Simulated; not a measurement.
# What PBE and RPA@PBE cost for In5As6H18

In5As6H18 has 29 atoms, and is taken here with a charge of +1 and with spin multiplicity 1. A run at the RPA@PBE/def2-SVP level (412 basis functions) needed 14 s, on one NVIDIA H100 GPU and 2 threads of an AMD EPYC 7R13 (Zen 3), building on an earlier run. Every run below took under a minute.

Neighbour distances: In–As 2.62 to 2.79 Å, In–H 1.71 to 1.72 Å, As–H 1.51 to 1.52 Å. Single points, computed with an electronic-structure code. Settings: no search from other starts; core potential; started from an earlier run. Each run used one NVIDIA H100 GPU and 2 threads of an AMD EPYC 7R13 (Zen 3).
- PBE-D4 (def2-SVP, 412 functions; density fitting): 12 s; energy −14372.99554 hartree, HOMO–LUMO gap 3.71 eV
- r²SCAN-D4 (def2-TZVP, 646 functions; density fitting; also forces): 14 s; energy −14377.02556 hartree, HOMO–LUMO gap 4.13 eV
- PBE0-D4 (def2-SVP, 412 functions; density fitting): 8.0 s; energy −14373.41932 hartree, HOMO–LUMO gap 5.41 eV
- MP2 (def2-SVP, 412 functions; 74 frozen orbitals): 12 s; energy −14361.90846 hartree, correlation energy −1.93009 hartree
- RPA@PBE (def2-SVP, 412 functions; 74 frozen orbitals): 14 s; energy −14362.87108 hartree, correlation energy −3.10840 hartree

No ratio to PBE-D4/def2-SVP is drawn for the higher levels, because of different settings or a start from an earlier run.

The RPA@PBE/def2-SVP run was launched with `dft run in.yaml --threads 2 --pin off --events-out ev --progress --plain --max-ram 32768MiB --backend cuda --devices 0, --max-vram 18GiB`.

Each time is the wall time of a single run on a shared host, where other jobs can slow it. Other jobs may have used the GPU too. The times of the program are those of a development build of December 2026. Results belong to these settings; their convergence is not shown here.
